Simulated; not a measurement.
# Timings for C2H7SSb: PBE, CCSD(T) and more

C2H7SSb (SMILES C[CH](S)[SbH2]) has 11 atoms, and is taken here as neutral and with spin multiplicity 1. A run at the CCSD(T)/def2-TZVPP level (252 basis functions) needed 3.0 min, on 4 threads of an Arm Neoverse V2.

Neighbour distances include: C–Sb 2.18 Å, C–S 1.82 Å, C–C 1.52 Å, Sb–H 1.71 to 1.72 Å. Single points, computed with an electronic-structure code. Settings: core potential. Each one ran with 4 threads of an Arm Neoverse V2.

| Method | Basis | Energy (hartree) | Correlation energy (hartree) | HOMO–LUMO gap (eV) | Dipole (D) | Wall time | Notes |
| --- | --- | --- | --- | --- | --- | --- | --- |
| PBE-D4 | def2-TZVPP (252 functions) | −718.60639 | – | 4.01 | 1.11 | 2.4 s | also forces |
| r²SCAN-D4 | def2-TZVPP (252 functions) | −718.90693 | – | 4.48 | 1.18 | 4.6 s | also forces |
| PBE0-D4 | def2-TZVPP (252 functions) | −718.66485 | – | 5.92 | – | 2.9 s |  |
| ωB97M-V | def2-TZVPP (252 functions) | −718.77305 | – | 9.72 | 1.17 | 11 s | also forces |
| ωB97X-V | def2-TZVPP (252 functions) | −718.78875 | – | 10.09 | – | 7.5 s |  |
| B2PLYP | def2-TZVPP (252 functions) | −718.47158 | – | – | – | 5.5 s | 11 frozen orbitals |
| MP2 | def2-QZVPP (476 functions) | −717.80480 | −1.17238 | – | – | 20 s | 11 frozen orbitals |
| CCSD(T) | def2-TZVPP (252 functions) | −717.58452 | −0.96920 | – | – | 3.0 min | 11 frozen orbitals |

On like hardware and at like settings, r²SCAN-D4/def2-TZVPP took about 1.9 times as long as PBE-D4/def2-TZVPP, and ωB97M-V/def2-TZVPP about 4.5 times. No ratio to PBE-D4/def2-TZVPP is drawn for the other higher levels, since the runs differ in settings.

The CCSD(T)/def2-TZVPP run was launched with `dft run in.yaml --threads 4 --pin off --events-out ev --progress --plain --max-ram 10444MiB`.

Each time is the wall time of a single run on a host shared with other jobs, which makes it rough. The times of the program are those of a development build of December 2026. Unless noted, its times include a search for a lower state from other starts. Results belong to these settings; their convergence is not shown here.
